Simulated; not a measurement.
# TaH: results and run times by method

The system is a crystal of composition TaH. A run at the r²SCAN level (2 atoms, 18×18×18 k mesh) finished in 6.0 s, on 1 thread of an Intel Xeon Platinum 8259CL (Cascade Lake). Every run below took under a minute.

Cell: 2 atoms, space group Fm-3m, edges of 3.054 Å, angles of 60°, 10.07 Å³ per atom. Single points with forces and stress, computed with an electronic-structure code. Settings: an 18×18×18 k mesh; no spin polarisation. Each run used 1 thread of an Intel Xeon Platinum 8259CL (Cascade Lake).

| Method | Basis | Gap (eV) | Pressure (GPa) | Wall time | Notes |
| --- | --- | --- | --- | --- | --- |
| PBE | PAW, 420 eV | none | 0.0 | 31 s | also bands on a path, DOS, Bader charges, populations and fields on a grid |
| r²SCAN | PAW, 500 eV | none | −3.4 | 6.0 s |  |

No cost ratio is given, since the runs differ in settings.

The r²SCAN run was launched with `dft run input.yaml --threads 1 --pin off --max-ram 2560MiB --backend cpu --events-out ev --progress --plain --runs-dir out`.

Times are wall-clock times, each measured once on a shared host, where other jobs can slow it. The times of the program are those of a development build of December 2026. The results hold for the settings shown, and need not be converged.
